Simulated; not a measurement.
What PBE and CCSD(T) cost for SiNOCl2

SiNOCl2 (SMILES Cl[Si]Cl.N#[O+]) has 5 atoms, and is taken here with a charge of +1 and with spin multiplicity 1. A run at the CCSD(T)/def2-SVP level (82 basis functions) finished in 6.6 s, on 1 thread of an Intel Xeon at 2.7 GHz. Every run below took under a minute.

Neighbour distances: Si–Cl 1.97 to 2.03 Å, N–O 1.11 Å. No bond of normal length joins NO and SiCl2, which come within 2.28 Å. Single points, run with an electronic-structure code. Hardware for each run: 1 thread of an Intel Xeon at 2.7 GHz.

Method      Basis                    Energy (hartree)  Correlation energy (hartree)  Wall time  Notes
PBE-D3(BJ)  cc-pVTZ (162 functions)  −1338.99039       –                             8.1 s
revPBE      cc-pVTZ (162 functions)  −1339.37701       –                             6.0 s
B97M-V      cc-pVTZ (162 functions)  −1339.28369       –                             14 s
HF          cc-pVTZ (162 functions)  −1336.97825       –                             3.3 s
B3LYP       cc-pVTZ (162 functions)  −1339.66113       –                             9.9 s
ωB97X       cc-pVTZ (162 functions)  −1339.54904       –                             11 s
ωB97X-V     cc-pVTZ (162 functions)  −1339.36640       –                             11 s
MP2         cc-pVTZ (162 functions)  −1337.88927       −0.91099                      7.8 s      17 frozen orbitals
CCSD(T)     def2-SVP (82 functions)  −1337.13799       −0.76220                      6.6 s      17 frozen orbitals

With matching settings and hardware, ωB97X-V/cc-pVTZ took about 3.4 times as long as HF/cc-pVTZ. No ratio to HF/cc-pVTZ is drawn for B3LYP/cc-pVTZ, MP2/cc-pVTZ or CCSD(T)/def2-SVP, because of different settings or searches for a lower state.

The CCSD(T)/def2-SVP run was launched with:
    dft run input.yaml --threads 1 --pin off --max-ram 2610MiB --events-out events.jsonl --progress --plain --runs-dir runs

Each time is the wall time of a single run on a host shared with other jobs, which makes it rough. The times of the program are those of a development build of December 2026. Unless noted, its times include a search for a lower state from other starts. The results hold for the settings shown, and need not be converged.
